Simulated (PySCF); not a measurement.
The cost of calculations on C7H13BO2

C7H13BO2 (SMILES CC1CC2(CC2)C1B(O)O) has 23 atoms, and is taken here as neutral and with spin multiplicity 1. An NMR calculation at the PBE0/pcSseg-1 level (235 basis functions) needed 59 s in PySCF, on 1 thread of an Arm Neoverse V1. Every run below took under a minute.

Neighbour distances include: B–O 1.36 to 1.37 Å, C–C 1.49 to 1.57 Å, B–C 1.58 Å, O–H 0.96 Å. NMR calculations, computed with PySCF 2.14.0 (with in-house routines). Settings: pcSseg-1 (235 functions); density fitting. Each run used 1 thread of an Arm Neoverse V1.

Method  Mean C shielding (ppm)  Mean H shielding (ppm)  HOMO–LUMO gap (eV)  Wall time  Notes
B97-2   160.0                   29.79                   7.97                53 s
PBE0    160.7                   29.67                   8.21                59 s       also field gradients

No ratio is drawn from the two times, since the runs differ in settings.

Times are wall-clock times, each measured once on a shared host, where other jobs can slow it. Results belong to these settings; their convergence is not shown here.
